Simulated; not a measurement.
# Li3Hg at 3 levels of theory: results, times and hardware

The system is a crystal of composition Li3Hg. A run at the r²SCAN level (4 atoms, 12×12×12 k mesh) took 72 s, on 1 thread of an Arm Neoverse V1.

Cell: 4 atoms, space group Fm-3m, edges of 4.626 Å, angles of 60°, 17.51 Å³ per atom. Single points with forces, stress, bands on a path, DOS, Bader charges and populations, run with an electronic-structure code. Settings: a 12×12×12 k mesh; no spin polarisation. Each one ran with 1 thread of an Arm Neoverse V1.

| Method | Basis | Gap (eV) | Pressure (GPa) | Wall time | Notes |
| --- | --- | --- | --- | --- | --- |
| LDA | PAW, 420 eV | none | −2.8 | 43 s | also fields on a grid |
| PBE | PAW, 420 eV | none | 0.0 | 42 s |  |
| r²SCAN | PAW, 500 eV | none | −0.5 | 72 s | also fields on a grid |

No ratio to PBE is drawn for r²SCAN, since the runs differ in settings.

The r²SCAN run was launched with `dft run input.yaml --threads 1 --pin off --max-ram 2560MiB --backend cpu --events-out ev --progress --plain --runs-dir out`.

Each time is the wall time of a single run on a shared host, where other jobs can slow it. The times of the program are those of a development build of December 2026. Results belong to these settings; their convergence is not shown here.
